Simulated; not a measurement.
# CH4BS at 6 levels of theory: results, times and hardware

CH4BS has 7 atoms, and is taken here as neutral and with spin multiplicity 2. A run at the CCSD(T)/def2-TZVPP level (160 basis functions) needed 73 s, on 2 threads of an Arm Neoverse V2.

Neighbour distances: C–S 1.83 Å, B–S 1.89 Å, S–H 1.37 Å, C–H 1.09 Å. Single points, computed with an electronic-structure code. Settings: def2-TZVPP (160 functions); unrestricted. Each one ran with 2 threads of an Arm Neoverse V2.

| Method | Energy (hartree) | Correlation energy (hartree) | Wall time | Notes |
| --- | --- | --- | --- | --- |
| PBE-D4 | −463.14952 | – | 4.0 s |  |
| r²SCAN-D4 | −463.34596 | – | 14 s |  |
| B3LYP-D4 | −463.44732 | – | 4.4 s |  |
| PBE0-D4 | −463.19108 | – | 7.5 s |  |
| ωB97M-V | −463.34586 | – | 13 s |  |
| CCSD(T) | −462.77958 | −0.50079 | 73 s | 7 frozen orbitals |

No ratio to PBE-D4 is drawn for the higher levels, because of different settings or searches for a lower state. ⟨S²⟩ of the unrestricted determinant reaches 1.07, against 0.75 for a pure spin state. The T1 diagnostic reaches 0.056, so coupled cluster is less dependable here than usual.

The CCSD(T) run was launched with `dft run in.yaml --threads 2 --pin off --events-out ev --progress --plain --max-ram 4352MiB`.

Times are wall-clock times, each measured once on a host shared with other jobs, which makes it rough. The program was a development build of December 2026, and later builds may differ in speed. Unless noted, its times include a search for a lower state from other starts. The results hold for the settings shown, and need not be converged.
